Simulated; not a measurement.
# What r²SCAN and CCSD(T) cost for CH6FSi2

CH6FSi2 (SMILES C[SiH-][SiH2]F) has 10 atoms, and is taken here with a charge of −1 and with spin multiplicity 1. A run at the CCSD(T)/def2-SVPD level (139 basis functions) took 20 s, on 2 threads of an Arm Neoverse V2. Every run below took under a minute.

Neighbour distances include: Si–Si 2.35 Å, Si–F 1.72 Å, Si–C 1.99 Å, Si–H 1.53 to 1.56 Å. Single points, computed with an electronic-structure code. Each run used 2 threads of an Arm Neoverse V2.
- MP2 (def2-TZVPPD, 275 functions; 12 frozen orbitals): 7.5 s; energy −719.49217 hartree, correlation energy −0.70282 hartree
- CCSD(T) (def2-SVPD, 139 functions; 12 frozen orbitals): 20 s; energy −719.07526 hartree, correlation energy −0.65077 hartree

No ratio is drawn from the two times, since the runs differ in settings.

Another geometry was used too. Neighbour distances include: Si–Si 2.24 Å, Si–F 1.66 Å, Si–C 1.93 Å, Si–H 1.49 to 1.51 Å. Single point, run with an electronic-structure code. Settings: def2-SVPD (139 functions); no search from other starts. r²SCAN-D4 took 2.6 s on 2 threads of an Arm Neoverse V2. Result: energy −720.20359 hartree.

The CCSD(T)/def2-SVPD run was launched with `dft run input.yaml --threads 2 --pin off --max-ram 4350MiB --events-out events.jsonl --progress --plain --runs-dir runs`.

Times are wall-clock times, each measured once on a host shared with other jobs, which makes it rough. The times of the program are those of a development build of December 2026. Unless noted, its times include a search for a lower state from other starts. Results belong to these settings; their convergence is not shown here.
